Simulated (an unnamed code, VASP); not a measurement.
# The cost of calculations on BaPtH6

The system is a crystal of composition BaPtH6. A relaxation of cell and atoms at the r²SCAN+rVV10 level (8 atoms, 6×6×6 k mesh) finished in 9.2 min in VASP, with 1 MPI rank on an Intel Xeon Platinum 8488C (Sapphire Rapids).

Starting cell: 8 atoms, space group Pm-3, edges of 4.199 Å, angles of 90°, 9.26 Å³ per atom. Relaxation of cell and atoms, computed with VASP 6.6.1. Settings: plane waves to 550 eV with PAW (Ba_sv, H, Pt); a 6×6×6 k mesh; no spin polarisation. r²SCAN+rVV10 took 9.2 min with 1 MPI rank on an Intel Xeon Platinum 8488C (Sapphire Rapids). Result: relaxed volume 10.05 Å³/atom, no gap.

The time of r²SCAN+rVV10 includes a first relaxation with PBE, which took 95 s.

Starting cell: 8 atoms, edges of 4.221, 4.183 and 4.234 Å, angles of 90.2°, 89.5° and 90°, 9.35 Å³ per atom. Relaxation of cell and atoms, run with the unnamed code. Settings: plane waves to 420 eV with PAW; a 4×4×4 k mesh; no spin polarisation; PBEsol. Result: relaxed volume 11.39 Å³/atom, gap 1.73 eV.

Each step of the r²SCAN+rVV10 run was launched with `mpirun -np 1 vasp_std > vasp.out`.

Each time is the wall time of a single run on a shared host, where other jobs can slow it. The unnamed code was a development build of December 2026. Gaps are read on the k mesh, which can miss the band edges. Results belong to these settings; their convergence is not shown here.
